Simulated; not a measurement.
# The cost of calculations on C5H6FN

C5H6FN (SMILES N=C1C=CCC1F) has 13 atoms, and is taken here as neutral and with spin multiplicity 1. A run at the CCSD(T)/def2-SVP level (128 basis functions) needed 18 s, on 2 threads of an Intel Xeon Platinum 8375C (Ice Lake). Every run below took under a minute.

Neighbour distances include: C–F 1.38 Å, C–N 1.27 Å, C–C 1.35 to 1.54 Å, N–H 1.03 Å. Single points, computed with an electronic-structure code. Each one ran with 2 threads of an Intel Xeon Platinum 8375C (Ice Lake).

| Method | Basis | Energy (hartree) | Correlation energy (hartree) | Wall time | Notes |
| --- | --- | --- | --- | --- | --- |
| MP2 | def2-TZVPP (301 functions) | −348.06702 | −1.24416 | 9.3 s | 7 frozen orbitals |
| CCSD(T) | def2-SVP (128 functions) | −347.50851 | −1.08864 | 18 s | 7 frozen orbitals |

No cost ratio is given, since the runs differ in settings.

Another geometry was used too. Neighbour distances include: C–F 1.38 Å, C–N 1.26 Å, C–C 1.33 to 1.53 Å, N–H 1.02 Å. Single point, computed with an electronic-structure code. Settings: def2-SVP (128 functions); no search from other starts. r²SCAN-D4 took 1.8 s on 2 threads of an Intel Xeon Platinum 8375C (Ice Lake). Result: energy −348.24872 hartree.

The CCSD(T)/def2-SVP run was launched with `dft run input.yaml --threads 2 --pin off --max-ram 4350MiB --events-out events.jsonl --progress --plain --runs-dir runs`.

Times are wall-clock times, each measured once on a host shared with other jobs, which makes it rough. The program was a development build of December 2026, and later builds may differ in speed. Unless noted, its times include a search for a lower state from other starts. Results belong to these settings; their convergence is not shown here.
